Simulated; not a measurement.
# Ge4F8 at 2 levels of theory: results, times and hardware

Ge4F8 has 12 atoms, and is taken here as neutral and with spin multiplicity 3, which need not be its ground state. A run at the PBE0-D4/def2-SVP level (240 basis functions) took 19 s, on 4 threads of an Arm Neoverse V2. Every run below took under a minute.

Neighbour distances: Ge–Ge 2.50 to 2.63 Å, Ge–F 1.74 to 1.80 Å. Single points, run with an electronic-structure code. Settings: def2-SVP (240 functions); unrestricted; no search from other starts. Each run used 4 threads of an Arm Neoverse V2.

| Method | Energy (hartree) | Wall time | Notes |
| --- | --- | --- | --- |
| PBE-D4 | −9103.37851 | 8.0 s | started from an earlier run |
| PBE0-D4 | −9103.54650 | 19 s |  |

No cost ratio is given, since the runs differ in settings.

The PBE0-D4 run was launched with `dft run in.yaml --threads 4 --pin off --events-out ev --progress --plain --max-ram 6963MiB`.

Times are wall-clock times, each measured once on a shared host, where other jobs can slow it. The program was a development build of December 2026, and later builds may differ in speed. Results belong to these settings; their convergence is not shown here.
